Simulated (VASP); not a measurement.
# CeNi2 at 2 levels of theory: results, times and hardware

The system is a crystal of composition CeNi2. A run at the r²SCAN level (6 atoms, 4×4×4 k mesh) finished in 19 min in VASP, with 1 MPI rank on an Intel Xeon Platinum 8375C (Ice Lake).

Cell: 6 atoms, space group Fd-3m, edges of 5.095 Å, angles of 60°, 15.59 Å³ per atom. Single point with populations, computed with VASP 6.6.1. Settings: plane waves to 600 eV with PAW (Ce, Ni); a 5×5×5 k mesh; spin-polarised. PBE took 15 min with 1 MPI rank on an AMD EPYC 9R14 (Zen 4). Result: no gap, pressure −0.1 GPa, net moment 0.03 μB.

Another cell: 6 atoms, space group Fd-3m, edges of 5.192 Å, angles of 60°, 16.49 Å³ per atom. Single point with populations, run with VASP 6.6.1. Settings: plane waves to 520 eV with PAW (Ce, Ni); a 4×4×4 k mesh; no spin polarisation. r²SCAN took 19 min with 1 MPI rank on an Intel Xeon Platinum 8375C (Ice Lake). Result: no gap, pressure −9.3 GPa.

The time of r²SCAN includes a first step with PBE, which took 4.8 min.

Each step of the r²SCAN run was launched with `mpirun -np 1 vasp_std > vasp.out`.

Each time is the wall time of a single run on a host shared with other jobs, which makes it rough. Some runs may not have reached the lowest state. Results belong to these settings; their convergence is not shown here.
